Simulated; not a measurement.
# What r²SCAN and CCSD(T) cost for C3H6BFO

C3H6BFO (SMILES FC12[BH2-][O+]1CC2) has 12 atoms, and is taken here as neutral and with spin multiplicity 1. A run at the CCSD(T)/def2-SVP level (114 basis functions) needed 10 s, on 2 threads of an Intel Xeon Platinum 8375C (Ice Lake). Every run below took under a minute.

Neighbour distances include: C–F 1.33 Å, C–O 1.46 to 1.54 Å, B–O 1.66 Å, C–C 1.52 to 1.53 Å. Single points, computed with an electronic-structure code. Each run used 2 threads of an Intel Xeon Platinum 8375C (Ice Lake).

| Method | Basis | Energy (hartree) | Correlation energy (hartree) | Wall time | Notes |
| --- | --- | --- | --- | --- | --- |
| MP2 | def2-TZVPP (270 functions) | −317.22928 | −1.09168 | 7.2 s | 6 frozen orbitals |
| CCSD(T) | def2-SVP (114 functions) | −316.70626 | −0.94262 | 10 s | 6 frozen orbitals |

No ratio is drawn from the two times, since the runs differ in settings.

Another geometry was used too. Neighbour distances include: C–F 1.35 Å, C–O 1.44 to 1.48 Å, B–O 1.59 Å, C–C 1.53 Å. Single point, computed with an electronic-structure code. Settings: def2-SVP (114 functions); no search from other starts. r²SCAN-D4 took 1.5 s on 2 threads of an Intel Xeon Platinum 8375C (Ice Lake). Result: energy −317.36932 hartree, HOMO–LUMO gap 7.28 eV.

The CCSD(T)/def2-SVP run was launched with `dft run input.yaml --threads 2 --pin off --max-ram 5220MiB --events-out events.jsonl --progress --plain --runs-dir runs`.

Each time is the wall time of a single run on a host shared with other jobs, which makes it rough. The times of the program are those of a development build of December 2026. Unless noted, its times include a search for a lower state from other starts. Results belong to these settings; their convergence is not shown here.
